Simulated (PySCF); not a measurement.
# SmCl2 at 2 levels of theory: results, times and hardware

SmCl2 has 3 atoms, and is taken here as neutral and with spin multiplicity 1. A run at the CAM-B3LYP level (67 basis functions) took 1.8 s in PySCF, on 2 threads of an AMD EPYC 9R45 (Zen 5), building on an earlier run. Every run below took under ten seconds.

Neighbour distances: Sm–Cl 2.63 Å. Single points with forces, computed with PySCF 2.14.0. Settings: Sm lcecp-0-SVP with ECP52, Cl def2-SVP (67 functions); density fitting; 6 f electrons in the core, outside the multiplicity; started from an earlier run. Hardware for each run: 2 threads of an AMD EPYC 9R45 (Zen 5).
- revPBE: 1.6 s; energy −948.99646 hartree, HOMO–LUMO gap 3.56 eV, dipole 5.54 D
- CAM-B3LYP: 1.8 s; energy −949.12622 hartree, HOMO–LUMO gap 7.30 eV, dipole 5.88 D

No ratio is drawn from the two times, because of a start from an earlier run.

The CAM-B3LYP run was launched with `OMP_NUM_THREADS=2 python run.py`.

Each time is the wall time of a single run on a host shared with other jobs, which makes it rough. The results hold for the settings shown, and need not be converged.
